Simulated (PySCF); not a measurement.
C6H12GaNSi at 2 levels of theory: results, times and hardware

C6H12GaNSi (SMILES [SiH3]Cc1cc[n+]([GaH3-])cc1) has 21 atoms, and is taken here as neutral and with spin multiplicity 1. An NMR calculation at the B3LYP/pcSseg-1 level (244 basis functions) finished in 57 s in PySCF, on 1 thread of an Arm Neoverse V1.

Neighbour distances include: Ga–N 2.12 Å, Si–C 1.90 Å, C–N 1.34 Å, C–C 1.39 to 1.49 Å. NMR calculations, computed with PySCF 2.14.0 (with in-house routines). Settings: pcSseg-1 (244 functions); density fitting. Each one ran with 1 thread of an Arm Neoverse V1.

Method  Mean C shielding (ppm)  Mean H shielding (ppm)  HOMO–LUMO gap (eV)  Wall time  Notes
B3LYP   53.9                    26.26                   4.89                57 s
PBE0    58.8                    26.07                   6.15                58 s       continuum solvent, tetrahydrofuran

No cost ratio is given, since the runs differ in settings.

Times are wall-clock times, each measured once on a shared host, where other jobs can slow it. The results hold for the settings shown, and need not be converged.
